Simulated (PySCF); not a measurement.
# The cost of calculations on C5H9NO

C5H9NO (SMILES O=C1CCCCN1) has 16 atoms, and is taken here as neutral and with spin multiplicity 1. An NMR calculation at the PBE0/pcSseg-2 level (378 basis functions) finished in 82 s in PySCF, on 1 thread of an Arm Neoverse V1. Every run below took under five minutes.

Neighbour distances include: C–O 1.22 Å, C–N 1.36 to 1.45 Å, C–C 1.51 to 1.52 Å, N–H 1.01 Å. NMR calculations, computed with PySCF 2.14.0 (with in-house routines). Settings: pcSseg-2 (378 functions); density fitting. Each run used 1 thread of an Arm Neoverse V1.

| Method | Mean C shielding (ppm) | Mean H shielding (ppm) | HOMO–LUMO gap (eV) | Wall time | Notes |
| --- | --- | --- | --- | --- | --- |
| KT3 | 122.8 | 29.01 | 4.96 | 1.8 min |  |
| B97-2 | 123.5 | 29.11 | 7.01 | 67 s |  |
| PBE0 | 123.7 | 29.00 | 7.29 | 82 s | also field gradients and fields on a grid |
| ωB97X-D | 123.5 | 29.16 | 10.90 | 93 s |  |

With matching settings and hardware, ωB97X-D took about 0.86 times as long as KT3. A ratio under one can come from fewer iterations or a quieter host. No ratio to KT3 is drawn for PBE0, since the runs differ in settings.

Times are wall-clock times, each measured once on a host shared with other jobs, which makes it rough. The results hold for the settings shown, and need not be converged.
